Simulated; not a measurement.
# C5H10FP: results and run times by method

C5H10FP (SMILES CC1PCCC1F) has 17 atoms, and is taken here as neutral and with spin multiplicity 1. A run at the CCSD(T)/def2-SVP level (152 basis functions) needed 62 s, on 2 threads of an Intel Xeon at 2.7 GHz.

Neighbour distances include: C–P 1.88 to 1.90 Å, C–F 1.39 Å, C–C 1.52 to 1.54 Å, P–H 1.43 Å. Single points, computed with an electronic-structure code. Each run used 2 threads of an Intel Xeon at 2.7 GHz.
- MP2 (def2-TZVPP, 368 functions; 11 frozen orbitals): 22 s; energy −636.72077 hartree, correlation energy −1.25843 hartree
- CCSD(T) (def2-SVP, 152 functions; 11 frozen orbitals): 62 s; energy −636.12208 hartree, correlation energy −1.11554 hartree

No cost ratio is given, since the runs differ in settings.

Another geometry was used too. Neighbour distances include: C–P 1.86 to 1.89 Å, C–F 1.38 Å, C–C 1.52 to 1.54 Å, P–H 1.41 Å. Single point, run with an electronic-structure code. Settings: def2-SVP (152 functions); no search from other starts. r²SCAN-D4 took 2.8 s on 2 threads of an Intel Xeon at 2.7 GHz. Result: energy −637.23163 hartree.

The CCSD(T)/def2-SVP run was launched with `dft run input.yaml --threads 2 --pin off --max-ram 5220MiB --events-out events.jsonl --progress --plain --runs-dir runs`.

Times are wall-clock times, each measured once on a host shared with other jobs, which makes it rough. The program was a development build of December 2026, and later builds may differ in speed. Unless noted, its times include a search for a lower state from other starts. Results belong to these settings; their convergence is not shown here.
